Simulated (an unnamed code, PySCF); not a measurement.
C5H8BN: results and run times by method

C5H8BN (SMILES [BH3-][n+]1ccccc1) has 15 atoms, and is taken here as neutral and with spin multiplicity 1. A run at the CCSD(T)/def2-TZVPP level (329 basis functions) needed 30 min in the unnamed code, on 4 threads of an Arm Neoverse V1.

Neighbour distances include: C–N 1.34 Å, B–N 1.60 Å, C–C 1.38 to 1.39 Å, C–H 1.08 Å. Single points, run with the unnamed code. Each one ran with 4 threads of an Arm Neoverse V1.

Method     Basis                       Energy (hartree)  Correlation energy (hartree)  HOMO–LUMO gap (eV)  Dipole (D)  Wall time  Notes
LDA        def2-TZVPP (329 functions)  −272.50410        –                             3.20                –           2.6 s
BLYP-D4    def2-TZVPP (329 functions)  −274.95221        –                             3.36                –           4.3 s
B97M-V     def2-TZVPP (329 functions)  −275.05658        –                             3.78                –           17 s
r²SCAN-D4  def2-TZVPP (329 functions)  −274.88153        –                             3.70                6.41        9.5 s      also forces
HSE06-D4   def2-TZVPP (329 functions)  −274.69879        –                             4.60                –           8.0 s
LC-ωPBE    def2-TZVPP (329 functions)  −274.83863        –                             10.14               –           11 s
PBE0-D4    def2-TZVPP (329 functions)  −274.71570        –                             5.37                –           7.5 s
B2PLYP     def2-TZVPP (329 functions)  −274.79634        –                             –                   –           14 s       7 frozen orbitals
MP2        def2-QZVPP (639 functions)  −274.41931        −1.18838                      –                   –           83 s       7 frozen orbitals
RPA@PBE    def2-TZVPP (329 functions)  −274.96342        −1.81029                      –                   –           11 s       7 frozen orbitals
CCSD(T)    def2-TZVPP (329 functions)  −274.43110        −1.21211                      –                   –           30 min     7 frozen orbitals

At the same numerical settings on the same kind of machine, B2PLYP/def2-TZVPP took about 5.2 times as long as LDA/def2-TZVPP, RPA@PBE/def2-TZVPP about 4.0 times and CCSD(T)/def2-TZVPP about 690 times. No ratio to LDA/def2-TZVPP is drawn for r²SCAN-D4/def2-TZVPP or MP2/def2-QZVPP, since the runs differ in settings.

Another geometry was used too. Neighbour distances include: C–N 1.34 Å, B–N 1.60 Å, C–C 1.39 Å, C–H 1.09 Å. NMR calculations, run with PySCF 2.14.0 (with in-house routines). Settings: pcSseg-1 (159 functions); density fitting. Each one ran with 1 thread of an AMD EPYC.

Method  Mean C shielding (ppm)  Mean H shielding (ppm)  HOMO–LUMO gap (eV)  Notes
KT2     52.5                    25.12                   3.32
PBE0    42.3                    25.03                   5.26                also field gradients and fields on a grid

The CCSD(T)/def2-TZVPP run was launched with:
    dft run in.yaml --threads 4 --pin off --events-out ev --progress --plain --max-ram 11315MiB

Each time is the wall time of a single run on a shared host, where other jobs can slow it. The unnamed code was a development build of December 2026, and later builds may differ in speed. Unless noted, its times include a search for a lower state from other starts. Results belong to these settings; their convergence is not shown here.
